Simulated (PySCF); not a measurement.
# What PBE0 and B3LYP cost for C9H9NSi

C9H9NSi (SMILES C1=CC(c2ccccn2)=C[SiH2]1) has 20 atoms, and is taken here as neutral and with spin multiplicity 1. An NMR calculation at the B3LYP/pcSseg-2 level (529 basis functions) needed 3.8 min in PySCF, on 1 thread of an Arm Neoverse V2.

Neighbour distances include: Si–C 1.87 Å, C–N 1.33 to 1.34 Å, C–C 1.35 to 1.49 Å, Si–H 1.50 Å. NMR calculations, computed with PySCF 2.14.0 (with in-house routines). Settings: density fitting. Each run used 1 thread of an Arm Neoverse V2.

| Method | Basis | Mean C shielding (ppm) | Mean H shielding (ppm) | HOMO–LUMO gap (eV) | Wall time | Notes |
| --- | --- | --- | --- | --- | --- | --- |
| B3LYP | pcSseg-2 (529 functions) | 30.9 | 24.28 | 4.19 | 3.8 min |  |
| PBE0 | pcSseg-1 (239 functions) | 39.7 | 23.95 | 4.61 | 50 s | continuum solvent, acetonitrile |

No ratio is drawn from the two times, since the runs differ in settings.

Times are wall-clock times, each measured once on a shared host, where other jobs can slow it. The results hold for the settings shown, and need not be converged.
